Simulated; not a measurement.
# How long does CCSD(T) take for BSnH4F?

BSnH4F has 7 atoms, and is taken here as neutral and with spin multiplicity 1. A run at the CCSD(T)/def2-TZVPP level (168 basis functions) took 58 s, on 2 threads of an Arm Neoverse V2. Every run below took under a minute.

Neighbour distances: B–Sn 2.50 Å, B–F 1.35 Å, Sn–H 1.76 to 1.96 Å, B–H 1.20 to 1.33 Å. Single points, run with an electronic-structure code. Settings: def2-TZVPP (168 functions); core potential. Each one ran with 2 threads of an Arm Neoverse V2.
- PBE-D4: 1.8 s; energy −341.33029 hartree
- r²SCAN-D4: 4.0 s; energy −341.49356 hartree
- B3LYP-D4: 2.3 s; energy −341.56614 hartree
- PBE0-D4: 2.3 s; energy −341.34496 hartree, HOMO–LUMO gap 4.94 eV
- ωB97M-V: 7.5 s; energy −341.37054 hartree
- CCSD(T) (6 frozen orbitals): 58 s; energy −340.60546 hartree, correlation energy −0.73922 hartree

With matching settings and hardware, r²SCAN-D4 took about 2.2 times as long as PBE-D4, ωB97M-V about 4.2 times and CCSD(T) about 32 times.

The CCSD(T) run was launched with `dft run in.yaml --threads 2 --pin off --events-out ev --progress --plain --max-ram 4352MiB`.

Each time is the wall time of a single run on a shared host, where other jobs can slow it. The program was a development build of December 2026, and later builds may differ in speed. Unless noted, its times include a search for a lower state from other starts. Results belong to these settings; their convergence is not shown here.
